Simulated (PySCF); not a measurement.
# What ωB97X-D and PBE0 cost for C6H14N2Si2

C6H14N2Si2 has 24 atoms, and is taken here as neutral and with spin multiplicity 1. An NMR calculation at the PBE0/pcSseg-1 level (254 basis functions) took 63 s in PySCF, on 1 thread of an Arm Neoverse V1. Every run below took under five minutes.

Neighbour distances include: Si–N 1.75 to 1.76 Å, C–N 1.26 to 1.43 Å, C–C 1.54 to 1.86 Å, Si–H 1.49 to 1.50 Å. NMR calculations, computed with PySCF 2.14.0 (with in-house routines). Settings: pcSseg-1 (254 functions); density fitting. Each run used 1 thread of an Arm Neoverse V1.

| Method | Mean C shielding (ppm) | Mean H shielding (ppm) | HOMO–LUMO gap (eV) | Wall time | Notes |
| --- | --- | --- | --- | --- | --- |
| PBE0 | 111.2 | 27.09 | 6.39 | 63 s | continuum solvent, water |
| ωB97X-D | 111.9 | 27.33 | 10.02 | 97 s |  |

No ratio is drawn from the two times, since the runs differ in settings.

Times are wall-clock times, each measured once on a host shared with other jobs, which makes it rough. The results hold for the settings shown, and need not be converged.
